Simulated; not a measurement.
# How long does PBE0 take for C3H4AuFN2?

C3H4AuFN2 has 11 atoms, and is taken here as neutral and with spin multiplicity 3, which need not be its ground state. A run at the PBE0-D4/def2-TZVP level (250 basis functions) needed 24 s, on 4 threads of an Intel Xeon at 2.5 GHz. Every run below took under a minute.

Neighbour distances include: Au–F 1.93 Å, Au–N 2.00 Å, N–N 1.35 Å, C–N 1.35 to 1.36 Å. Single points, computed with an electronic-structure code. Settings: def2-TZVP (250 functions); unrestricted; no search from other starts; core potential. Each one ran with 4 threads of an Intel Xeon at 2.5 GHz.

| Method | Energy (hartree) | Wall time | Notes |
| --- | --- | --- | --- |
| PBE-D4 | −461.50139 | 11 s | started from an earlier run |
| r²SCAN-D4 | −461.70757 | 20 s | started from an earlier run |
| PBE0-D4 | −461.44718 | 24 s |  |

No ratio to PBE-D4 is drawn for r²SCAN-D4 or PBE0-D4, because of different settings or a start from an earlier run.

The PBE0-D4 run was launched with `dft run in.yaml --threads 4 --pin off --events-out ev --progress --plain --max-ram 4787MiB`.

Times are wall-clock times, each measured once on a host shared with other jobs, which makes it rough. The program was a development build of December 2026, and later builds may differ in speed. The results hold for the settings shown, and need not be converged.
